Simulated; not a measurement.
# InGaO: results and run times by method

The system is a crystal of composition InGaO. A run at the r²SCAN level (3 atoms, 12×12×6 k mesh) took 62 s, on 1 thread of an Intel Xeon at 2.5 GHz (Skylake/Cascade Lake). Every run below took under five minutes.

Cell: 3 atoms, space group P3m1, edges of 3.132, 3.132 and 7.017 Å, angles of 90°, 90° and 120°, 19.87 Å³ per atom. Single points with forces and stress, run with an electronic-structure code. Settings: a 12×12×6 k mesh; no spin polarisation. Each one ran with 1 thread of an Intel Xeon at 2.5 GHz (Skylake/Cascade Lake).
- PBE (plane waves to 420 eV with PAW; also bands on a path, DOS, Bader charges, populations and fields on a grid): 2.0 min; no gap, pressure 0.0 GPa, largest force 0.002 eV/Å
- r²SCAN (plane waves to 500 eV with PAW): 62 s; no gap, pressure −3.5 GPa, largest force 0.405 eV/Å

No ratio is drawn from the two times, since the runs differ in settings.

The r²SCAN run was launched with `dft run input.yaml --threads 1 --pin off --max-ram 2560MiB --backend cpu --events-out ev --progress --plain --runs-dir out`.

Times are wall-clock times, each measured once on a shared host, where other jobs can slow it. The times of the program are those of a development build of December 2026. Results belong to these settings; their convergence is not shown here.
